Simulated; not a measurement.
# The cost of calculations on CH2OSi

CH2OSi (SMILES C1O[Si]1) has 5 atoms, and is taken here as neutral and with spin multiplicity 1. A run at the CCSD(T)/def2-TZVPP level (132 basis functions) took 7.5 s, on 1 thread of an Arm Neoverse V2. Every run below took under ten seconds.

Neighbour distances: Si–O 1.68 Å, Si–C 1.88 Å, C–O 1.48 Å, C–H 1.09 Å. Single points, run with an electronic-structure code. Each run used 1 thread of an Arm Neoverse V2.

| Method | Basis | Energy (hartree) | Correlation energy (hartree) | HOMO–LUMO gap (eV) | Dipole (D) | Wall time | Notes |
| --- | --- | --- | --- | --- | --- | --- | --- |
| PBE0 | def2-TZVPD (138 functions) | −403.78399 | – | 4.75 | 1.48 | 3.6 s | also forces |
| CCSD(T) | def2-TZVPP (132 functions) | −403.37456 | −0.54486 | – | – | 7.5 s | 7 frozen orbitals |

No cost ratio is given, since the runs differ in settings.

Another geometry was used too. Neighbour distances: Si–O 1.65 Å, Si–C 1.88 Å, C–O 1.46 Å, C–H 1.08 Å. Single point, run with an electronic-structure code. Settings: def2-SVP (56 functions); no search from other starts. r²SCAN-D4 took 1.2 s on 1 thread of an Arm Neoverse V2. Result: energy −403.70083 hartree, HOMO–LUMO gap 3.20 eV.

The CCSD(T)/def2-TZVPP run was launched with `dft run input.yaml --threads 1 --pin off --max-ram 2610MiB --events-out events.jsonl --progress --plain --runs-dir runs`.

Times are wall-clock times, each measured once on a shared host, where other jobs can slow it. The program was a development build of December 2026, and later builds may differ in speed. Unless noted, its times include a search for a lower state from other starts. Results belong to these settings; their convergence is not shown here.
